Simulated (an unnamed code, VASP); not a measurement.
# Si5C: results and run times by method

The system is a crystal of composition Si5C. A run at the HSE06 level (6 atoms, 6×6×2 k mesh) finished in 21 s in the unnamed code, on 4 threads of an Arm Neoverse V2.

Cell: 6 atoms, space group P3m1, edges of 3.598, 3.598 and 8.976 Å, angles of 90°, 90° and 120°, 16.77 Å³ per atom. Single points with forces and stress, computed with the unnamed code. Settings: no spin polarisation.
- PBE (plane waves to 420 eV with PAW; 12×12×4 mesh; also bands on a path): 5.4 s on 4 threads of an Arm Neoverse V1; no gap, pressure 1.5 GPa, largest force 0.126 eV/Å
- PBEsol (plane waves to 420 eV with PAW; 6×6×2 mesh): 0.74 s on 4 threads of an Arm Neoverse V2; no gap, pressure −0.8 GPa, largest force 0.381 eV/Å
- r²SCAN (plane waves to 500 eV with PAW; 12×12×4 mesh; also bands on a path and fields on a grid): 9.7 s on 4 threads of an Arm Neoverse V1; no gap, pressure 0.0 GPa, largest force 0.003 eV/Å
- HSE06 (plane waves to 420 eV with PAW; 6×6×2 mesh): 21 s on 4 threads of an Arm Neoverse V2; no gap, pressure −0.5 GPa, largest force 0.137 eV/Å

No ratio to PBE is drawn for r²SCAN or HSE06, since the runs differ in hardware or settings.

Starting cell: 6 atoms, space group P3m1, edges of 3.612, 3.612 and 9.022 Å, angles of 90°, 90° and 120°, 16.99 Å³ per atom. Relaxation of cell and atoms, run with VASP 6.6.1. Settings: plane waves to 600 eV with PAW (C, Si); a 12×12×4 k mesh; no spin polarisation; r²SCAN with 1 MPI rank on a virtual AMD Turin. Result: relaxed volume 16.74 Å³/atom, no gap.

The HSE06 run was launched with `dft run input.yaml --threads 4 --pin off --max-ram 4608MiB --backend cpu --events-out ev --progress --plain --runs-dir out`.

Times are wall-clock times, each measured once on a host shared with other jobs, which makes it rough. The unnamed code was a development build of December 2026, and later builds may differ in speed. Results belong to these settings; their convergence is not shown here.
